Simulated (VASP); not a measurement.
ZrTaO4 at 2 levels of theory: results, times and hardware

The system is a crystal of composition ZrTaO4. A run at the r²SCAN level (12 atoms, 6×6×6 k mesh) took 6.0 min in VASP, with 8 MPI ranks on an Intel Xeon Platinum 8559C (Emerald Rapids). Every run below took under ten minutes.

Cell: 12 atoms, space group P2_1, edges of 5.128, 5.141 and 5.351 Å, angles of 90°, 102.1° and 90°, 11.49 Å³ per atom. Single points with forces and stress, computed with VASP 6.6.1. Settings: plane waves to 520 eV with PAW (O, Ta_pv, Zr_sv); a 6×6×6 k mesh.

Method  Gap (eV)  Pressure (GPa)  Largest force (eV/Å)  Wall time  Hardware                                                  Notes
PBE     none      0.0             0.006                 3.9 min    8 MPI ranks, Intel Xeon Platinum 8488C (Sapphire Rapids)  spin-polarised; also populations
r²SCAN  none      −4.4            0.120                 6.0 min    8 MPI ranks, Intel Xeon Platinum 8559C (Emerald Rapids)   no spin polarisation

No cost ratio is given, since the runs differ in hardware and settings.

The r²SCAN run was launched with:
    mpirun -np 8 vasp_std > vasp.out

Each time is the wall time of a single run on a shared host, where other jobs can slow it. The results hold for the settings shown, and need not be converged.
